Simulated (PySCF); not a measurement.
# What LDA and PBE0 cost for C5H7Cl

C5H7Cl (SMILES CC1(Cl)C=CC1) has 13 atoms, and is taken here as neutral and with spin multiplicity 1. An NMR calculation at the PBE0/pcSseg-1 level (144 basis functions) finished in 17 s in PySCF, on 1 thread of an Intel Xeon Platinum 8488C (Sapphire Rapids).

Neighbour distances: C–Cl 1.79 Å, C–C 1.33 to 1.56 Å, C–H 1.07 to 1.09 Å. NMR calculations with field gradients, computed with PySCF 2.14.0 (with in-house routines). Settings: density fitting. Hardware for each run: 1 thread of an Intel Xeon Platinum 8488C (Sapphire Rapids).

| Method | Basis | Mean C shielding (ppm) | Mean H shielding (ppm) | HOMO–LUMO gap (eV) | Wall time |
| --- | --- | --- | --- | --- | --- |
| LDA | ANO-RCC-VDZP (123 functions) | 98.2 | 27.80 | 5.17 | 48 s |
| B97-D | pcSseg-1 (144 functions) | 92.9 | 28.43 | 5.27 | 22 s |
| PBE0 | pcSseg-1 (144 functions) | 96.3 | 28.30 | 7.44 | 17 s |

No ratio to LDA/ANO-RCC-VDZP is drawn for PBE0/pcSseg-1, since the runs differ in settings.

Times are wall-clock times, each measured once on a host shared with other jobs, which makes it rough. Results belong to these settings; their convergence is not shown here.
